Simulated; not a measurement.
# Timings for Ba4: PBE, RPA@PBE and more

Ba4 has 4 atoms, and is taken here with a charge of +1 and with spin multiplicity 4, which need not be its ground state. A run at the RPA@PBE/def2-TZVP level (160 basis functions) finished in 11 s, on 4 threads of an Arm Neoverse V1, building on an earlier run. Every run below took under five minutes.

Neighbour distances: Ba–Ba 4.21 to 4.35 Å. Single points, run with an electronic-structure code. Settings: def2-TZVP (160 functions); unrestricted; no search from other starts; core potential; started from an earlier run. Each run used 4 threads of an Arm Neoverse V1.

| Method | Energy (hartree) | Correlation energy (hartree) | Wall time | Notes |
| --- | --- | --- | --- | --- |
| LDA | −101.44832 | – | 5.5 s |  |
| PBE | −101.80752 | – | 13 s |  |
| r²SCAN | −101.75900 | – | 32 s |  |
| HF | −100.27338 | – | 6.5 s |  |
| PBE0 | −101.71834 | – | 16 s |  |
| r²SCANh | −101.71530 | – | 33 s |  |
| ωB97M-V | −101.39941 | – | 1.9 min |  |
| PBE-QIDH | −101.40636 | – | 19 s | no frozen orbitals |
| MP2 | −100.86456 | −0.59117 | 3.8 s | no frozen orbitals |
| RPA@PBE | −101.30607 | −1.08666 | 11 s | no frozen orbitals |

No ratio to PBE is drawn for the higher levels, because of a start from an earlier run. ⟨S²⟩ of the unrestricted determinant reaches 5.25, against 3.75 for a pure spin state.

The RPA@PBE run was launched with `dft run in.yaml --threads 4 --pin off --events-out ev --progress --plain --max-ram 3916MiB`.

Times are wall-clock times, each measured once on a shared host, where other jobs can slow it. The program was a development build of December 2026, and later builds may differ in speed. The results hold for the settings shown, and need not be converged.
